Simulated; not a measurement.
Timings for Si32C31AsH: r²SCAN and HSE06

The system is a supercell of composition Si32C31AsH. A run at the HSE06 level (65 atoms, 1×1×1 shifted k mesh) finished in 1.7 min, on 7 threads of an Arm Neoverse V2. Every run below took under five minutes.

Cell: 65 atoms, edges of 8.714 Å, angles of 90°, 10.18 Å³ per atom. Single points with forces, populations and analysis of states, run with an electronic-structure code. Settings: a 1×1×1 shifted k mesh; no spin polarisation; symmetry off. Hardware for each run: 7 threads of an Arm Neoverse V2.

Method  Basis        Gap (eV)  Largest force (eV/Å)  Wall time
r²SCAN  PAW, 500 eV  1.94      0.295                 20 s
HSE06   PAW, 420 eV  –         0.266                 1.7 min

No ratio is drawn from the two times, since the runs differ in settings. At one k point in this cell, the results of HSE06 may be off.

Each time is the wall time of a single run on a shared host, where other jobs can slow it. The times of the program are those of a development build of December 2026. Gaps lie between the cell's highest filled and lowest empty level on the k mesh. The 1×1×1 mesh is coarse, and a denser one would cost more. The results hold for the settings shown, and need not be converged.
